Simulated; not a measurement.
# C6H11IN2 at 3 levels of theory: results, times and hardware

C6H11IN2 has 20 atoms, and is taken here with a charge of −1 and with spin multiplicity 2. A run at the PBE0-D4/def2-TZVP level (364 basis functions) took 44 s, on 4 threads of an Arm Neoverse V2. Every run below took under five minutes.

Neighbour distances: C–N 1.36 to 1.47 Å, C–C 1.37 to 1.53 Å, C–H 1.09 to 1.12 Å. No bond of normal length joins C6H11N2 and I, which come within 2.93 Å. Single points, run with an electronic-structure code. Settings: def2-TZVP (364 functions); unrestricted; no search from other starts; core potential. Each run used 4 threads of an Arm Neoverse V2.

| Method | Energy (hartree) | Wall time | Notes |
| --- | --- | --- | --- |
| PBE-D4 | −642.13998 | 12 s | started from an earlier run |
| PBE0-D4 | −642.19553 | 44 s |  |
| ωB97X-V | −642.46230 | 61 s | started from an earlier run |

No ratio to PBE-D4 is drawn for PBE0-D4 or ωB97X-V, because of different settings or a start from an earlier run. The highest filled level lies above zero in at least one run, where the extra charge is then held only by the finite basis.

The PBE0-D4 run was launched with `dft run in.yaml --threads 4 --pin off --events-out ev --progress --plain --max-ram 6963MiB`.

Times are wall-clock times, each measured once on a shared host, where other jobs can slow it. The times of the program are those of a development build of December 2026. The results hold for the settings shown, and need not be converged.
